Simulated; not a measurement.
The cost of calculations on C7H7NS

C7H7NS (SMILES N=Cc1ccccc1S) has 16 atoms, and is taken here as neutral and with spin multiplicity 3, which need not be its ground state. A run at the PBE0/def2-SVPD level (243 basis functions) needed 64 s, on 2 threads of an Intel Xeon Platinum 8488C (Sapphire Rapids). Every run below took under five minutes.

Neighbour distances include: C–S 1.78 Å, C–N 1.28 Å, C–C 1.39 to 1.47 Å, S–H 1.35 Å. Single point, computed with an electronic-structure code. Settings: def2-SVPD (243 functions); unrestricted. PBE0 took 64 s on 2 threads of an Intel Xeon Platinum 8488C (Sapphire Rapids). Result: energy −722.90518 hartree.

Another geometry was used too. Neighbour distances include: C–S 1.77 Å, C–N 1.26 Å, C–C 1.38 to 1.46 Å, S–H 1.33 Å. Single point, run with an electronic-structure code. Settings: def2-SVP (165 functions); unrestricted; no search from other starts. r²SCAN-D4 took 15 s on 2 threads of an Intel Xeon Platinum 8488C (Sapphire Rapids). Result: energy −723.19233 hartree.

The PBE0/def2-SVPD run was launched with:
    dft run input.yaml --threads 2 --pin off --max-ram 5220MiB --events-out events.jsonl --progress --plain --runs-dir runs

Each time is the wall time of a single run on a host shared with other jobs, which makes it rough. The times of the program are those of a development build of December 2026. Unless noted, its times include a search for a lower state from other starts. The results hold for the settings shown, and need not be converged.
